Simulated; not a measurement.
# What PBE and CCSD(T) cost for C2H8InNOSi

C2H8InNOSi has 14 atoms, and is taken here with a charge of +1 and with spin multiplicity 2. A run at the CCSD(T)/def2-TZVPP level (328 basis functions) took 68 s, on one NVIDIA H100 GPU and 2 threads of an AMD EPYC 7R13 (Zen 3). Every run below took under five minutes.

Neighbour distances include: In–Si 2.57 Å, In–N 2.57 Å, Si–O 1.66 Å, Si–C 1.90 Å. Single points, computed with an electronic-structure code. Settings: unrestricted; core potential. Each one ran with one NVIDIA H100 GPU and 2 threads of an AMD EPYC 7R13 (Zen 3).

| Method | Basis | Energy (hartree) | Correlation energy (hartree) | Wall time | Notes |
| --- | --- | --- | --- | --- | --- |
| PBE-D4 | def2-TZVPP (328 functions) | −690.04773 | – | 4.0 s |  |
| r²SCAN-D4 | def2-TZVPP (328 functions) | −690.37051 | – | 6.0 s |  |
| B3LYP-D4 | def2-TZVPP (328 functions) | −690.54682 | – | 3.7 s |  |
| PBE0-D4 | def2-TZVPP (328 functions) | −690.07974 | – | 3.6 s |  |
| ωB97M-V | def2-TZVPP (328 functions) | −690.26837 | – | 7.0 s |  |
| B2PLYP | def2-TZVPP (328 functions) | −689.92862 | – | 5.5 s | 13 frozen orbitals |
| MP2 | def2-QZVPP (620 functions) | −689.10423 | −1.41186 | 14 s | 13 frozen orbitals |
| CCSD(T) | def2-TZVPP (328 functions) | −688.92624 | −1.25412 | 68 s | 13 frozen orbitals |

No ratio to PBE-D4/def2-TZVPP is drawn for the higher levels, because of different settings or searches for a lower state.

The CCSD(T)/def2-TZVPP run was launched with `dft run in.yaml --threads 2 --pin off --events-out ev --progress --plain --max-ram 31744MiB --backend cuda --devices 0, --max-vram 18GiB`.

Times are wall-clock times, each measured once on a host shared with other jobs, which makes it rough. Other jobs may have used the GPU too. The program was a development build of December 2026, and later builds may differ in speed. Unless noted, its times include a search for a lower state from other starts. Results belong to these settings; their convergence is not shown here.
